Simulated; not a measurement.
C5H7NO2: results and run times by method

C5H7NO2 (SMILES C=COC(=C)N=CO) has 15 atoms, and is taken here as neutral and with spin multiplicity 1. A run at the CCSD(T)/def2-SVP level (147 basis functions) finished in 1.7 min, on 2 threads of an Arm Neoverse V1. Every run below took under five minutes.

Neighbour distances include: C–O 1.33 to 1.38 Å, C–N 1.27 to 1.38 Å, C–C 1.33 to 1.35 Å, O–H 0.97 Å. Single points, computed with an electronic-structure code. Each one ran with 2 threads of an Arm Neoverse V1.

Method   Basis                       Energy (hartree)  Correlation energy (hartree)  Wall time  Notes
MP2      def2-TZVPP (346 functions)  −399.15063        −1.46301                      26 s       8 frozen orbitals
CCSD(T)  def2-SVP (147 functions)    −398.50476        −1.27973                      1.7 min    8 frozen orbitals

No cost ratio is given, since the runs differ in settings.

Another geometry was used too. Neighbour distances include: C–O 1.33 to 1.39 Å, C–N 1.26 to 1.37 Å, C–C 1.32 to 1.33 Å, O–H 0.98 Å. Single point, computed with an electronic-structure code. Settings: def2-SVP (147 functions); no search from other starts. r²SCAN-D4 took 4.2 s on 2 threads of an Arm Neoverse V1. Result: energy −399.36470 hartree, HOMO–LUMO gap 4.22 eV.

The CCSD(T)/def2-SVP run was launched with:
    dft run input.yaml --threads 2 --pin off --max-ram 5220MiB --events-out events.jsonl --progress --plain --runs-dir runs

Times are wall-clock times, each measured once on a host shared with other jobs, which makes it rough. The times of the program are those of a development build of December 2026. Unless noted, its times include a search for a lower state from other starts. The results hold for the settings shown, and need not be converged.
